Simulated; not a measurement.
# What r²SCAN and CCSD(T) cost for CH3NSi

CH3NSi (SMILES C=[Si][NH-]) has 6 atoms, and is taken here with a charge of −1 and with spin multiplicity 2. A run at the CCSD(T)/def2-SVPD level (88 basis functions) finished in 11 s, on 2 threads of an Arm Neoverse V2. Every run below took under a minute.

Neighbour distances: Si–N 1.69 Å, Si–C 1.79 Å, N–H 1.03 Å, C–H 1.10 to 1.11 Å. Single points, computed with an electronic-structure code. Settings: unrestricted. Each run used 2 threads of an Arm Neoverse V2.
- MP2 (def2-TZVPPD, 173 functions; 7 frozen orbitals): 7.8 s; energy −383.44979 hartree, correlation energy −0.48858 hartree
- CCSD(T) (def2-SVPD, 88 functions; 7 frozen orbitals): 11 s; energy −383.22609 hartree, correlation energy −0.47680 hartree

No cost ratio is given, since the runs differ in settings. ⟨S²⟩ of the unrestricted determinant reaches 0.98, against 0.75 for a pure spin state. The T1 diagnostic reaches 0.055, so coupled cluster is less dependable here than usual.

Another geometry was used too. Neighbour distances: Si–N 1.66 Å, Si–C 1.81 Å, N–H 1.02 Å, C–H 1.10 Å. Single point, run with an electronic-structure code. Settings: def2-SVPD (88 functions); unrestricted; no search from other starts. r²SCAN-D4 took 2.3 s on 2 threads of an Arm Neoverse V2. Result: energy −383.86391 hartree.

The highest filled level lies above zero in at least one run, where the extra charge is then held only by the finite basis.

The CCSD(T)/def2-SVPD run was launched with `dft run input.yaml --threads 2 --pin off --max-ram 4350MiB --events-out events.jsonl --progress --plain --runs-dir runs`.

Times are wall-clock times, each measured once on a host shared with other jobs, which makes it rough. The times of the program are those of a development build of December 2026. Unless noted, its times include a search for a lower state from other starts. The results hold for the settings shown, and need not be converged.
